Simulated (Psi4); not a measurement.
# CH3OSi: results and run times by method

CH3OSi has 6 atoms, and is taken here with a charge of +1 and with spin multiplicity 1. A run at the CCSD(T)/aug-pcseg-0 level (52 basis functions) took 7.8 s in Psi4, on 1 thread of an Intel Xeon Platinum 8581C (Emerald Rapids). Every run below took under a minute.

Neighbour distances: Si–C 1.85 Å, C–O 1.23 Å, Si–H 1.45 Å, C–H 1.11 Å. Single points, computed with Psi4 1.11.

| Method | Basis | Energy (hartree) | Correlation energy (hartree) | HOMO–LUMO gap (eV) | Wall time | Hardware | Notes |
| --- | --- | --- | --- | --- | --- | --- | --- |
| PBE | aug-cc-pVDZ (100 functions) | −403.96732 | – | 0.56 | 23 s | 1 thread, Intel Xeon 6975P-C (Granite Rapids) | also forces |
| revPBE | aug-cc-pVDZ (100 functions) | −404.16069 | – | 0.61 | 23 s | 1 thread, Intel Xeon 6975P-C (Granite Rapids) | also forces |
| r²SCAN | aug-cc-pVDZ (100 functions) | −404.15293 | – | 1.01 | 37 s | 1 thread, Intel Xeon 6975P-C (Granite Rapids) | also forces |
| HF | 3-21G (37 functions) | −400.86809 | – | 10.31 | 1.2 s | 1 thread, Intel Xeon 6975P-C (Granite Rapids) | also forces |
| B3LYP | 6-31G* (55 functions) | −404.23613 | – | 2.51 | 6.6 s | 1 thread, Intel Xeon 6975P-C (Granite Rapids) | Cartesian functions; also forces |
| HSE06 | aug-cc-pVDZ (100 functions) | −404.01890 | – | 2.24 | 44 s | 1 thread, Intel Xeon 6975P-C (Granite Rapids) | also forces |
| CCSD(T) | aug-pcseg-0 (52 functions) | −402.60500 | −0.30258 | – | 7.8 s | 1 thread, Intel Xeon Platinum 8581C (Emerald Rapids) | 7 frozen orbitals; unrestricted |

With matching settings and hardware, HSE06/aug-cc-pVDZ took about 1.9 times as long as revPBE/aug-cc-pVDZ. No ratio to revPBE/aug-cc-pVDZ is drawn for r²SCAN/aug-cc-pVDZ, B3LYP/6-31G* or CCSD(T)/aug-pcseg-0, since the runs differ in hardware or settings.

The CCSD(T)/aug-pcseg-0 run was launched with `psi4 --qcschema job.json -n 1 --memory 1600MB`.

Times are wall-clock times, each measured once on a shared host, where other jobs can slow it. The results hold for the settings shown, and need not be converged.
